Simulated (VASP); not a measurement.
# As3Se2: results and run times by method

The system is a crystal of composition As3Se2. A run at the r²SCAN level (10 atoms, 8×8×2 k mesh) took 55 min in VASP, with 1 MPI rank on an AMD EPYC (Zen 5).

Cell: 10 atoms, space group C2/m, edges of 5.926, 5.926 and 18.564 Å, angles of 96.8°, 96.8° and 34.9°, 37.00 Å³ per atom. Single points with forces and stress, computed with VASP 6.6.1. Settings: no spin polarisation. Each one ran with 1 MPI rank on an AMD EPYC (Zen 5).

| Method | Basis | k mesh | Gap (eV) | Pressure (GPa) | Largest force (eV/Å) | Wall time | Notes |
| --- | --- | --- | --- | --- | --- | --- | --- |
| PBE | PAW (As, Se), 500 eV | 10×10×2 | 0.63 | 0.2 | 0.086 | 22 min |  |
| r²SCAN | PAW (As, Se), 550 eV | 8×8×2 | 0.92 | −1.2 | 0.356 | 55 min | also fields on a grid |

No ratio is drawn from the two times, since the runs differ in settings. The time of r²SCAN includes a first step with PBE, which took 13 min.

Each step of the r²SCAN run was launched with `mpirun -np 1 vasp_std > vasp.out`.

Times are wall-clock times, each measured once on a host shared with other jobs, which makes it rough. Gaps are read on the k mesh, which can miss the band edges. Results belong to these settings; their convergence is not shown here.
